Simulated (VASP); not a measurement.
# Tm2SO2: results and run times by method

The system is a crystal of composition Tm2SO2. A run at the r²SCAN+U level (5 atoms, 6×6×3 k mesh) took 44 min in VASP, with 1 MPI rank on an Intel Xeon Platinum 8488C (Sapphire Rapids).

Cell: 5 atoms, space group P-3m1, edges of 3.772, 3.772 and 6.424 Å, angles of 90°, 90° and 120°, 15.83 Å³ per atom. Single points with forces, stress and fields on a grid, computed with VASP 6.6.1. Settings: a 6×6×3 k mesh.
- PBE+U (plane waves to 600 eV with PAW (O, S, Tm); U = 3 eV on Tm; spin-polarised; also populations): 12 min with 1 MPI rank on an AMD EPYC 7R13 (Zen 3); gap 0.70 eV, pressure 1.5 GPa, largest force 0.205 eV/Å
- PBEsol+U (plane waves to 600 eV with PAW (O, S, Tm); U = 1 eV on Tm; no spin polarisation): 4.0 min with 1 MPI rank on an AMD EPYC (Zen 5); no gap, pressure −4.9 GPa, largest force 0.282 eV/Å
- r²SCAN+U (plane waves to 520 eV with PAW (O, S, Tm); U = 8 eV on Tm; spin-polarised; also populations): 44 min with 1 MPI rank on an Intel Xeon Platinum 8488C (Sapphire Rapids); gap 2.19 eV, pressure −2.7 GPa, largest force 0.498 eV/Å

No ratio to PBE+U is drawn for r²SCAN+U, since the runs differ in hardware and settings.

The r²SCAN+U run was launched with `mpirun -np 1 vasp_std > vasp.out`.

Times are wall-clock times, each measured once on a host shared with other jobs, which makes it rough. Gaps are read on the k mesh, which can miss the band edges. Some runs may not have reached the lowest state. Results belong to these settings; their convergence is not shown here.
